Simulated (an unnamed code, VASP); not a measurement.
# PBEsol and r²SCAN for SrCaI4

The system is a crystal of composition SrCaI4. A relaxation of cell and atoms at the r²SCAN+rVV10 level (6 atoms, 4×4×4 k mesh) took 6.8 min in the unnamed code, on 2 threads of an Intel Xeon at 2.5 GHz (Skylake/Cascade Lake).

Starting cell: 6 atoms, space group I222, edges of 6.709 Å, angles of 106.2°, 113.9° and 108.4°, 38.55 Å³ per atom. Relaxation of cell and atoms, run with the unnamed code. Settings: plane waves to 500 eV with PAW; a 4×4×4 k mesh; no spin polarisation. r²SCAN+rVV10 took 6.8 min on 2 threads of an Intel Xeon at 2.5 GHz (Skylake/Cascade Lake). Result: relaxed volume 39.85 Å³/atom, gap 2.94 eV.

The cell is the same as at the start above. Single point with forces and stress, run with VASP 6.6.1. Settings: plane waves to 500 eV with PAW (Ca_sv, I, Sr_sv); a 4×4×4 k mesh; no spin polarisation. PBEsol result: gap 2.37 eV, pressure 0.1 GPa, largest force 0.015 eV/Å.

The r²SCAN+rVV10 run was launched with `dft run input.yaml --threads 2 --pin off --max-ram 2211MiB --backend cpu --events-out ev --progress --plain --runs-dir out`.

Each time is the wall time of a single run on a host shared with other jobs, which makes it rough. The unnamed code was a development build of December 2026, and later builds may differ in speed. Gaps are read on the k mesh, which can miss the band edges. Results belong to these settings; their convergence is not shown here.
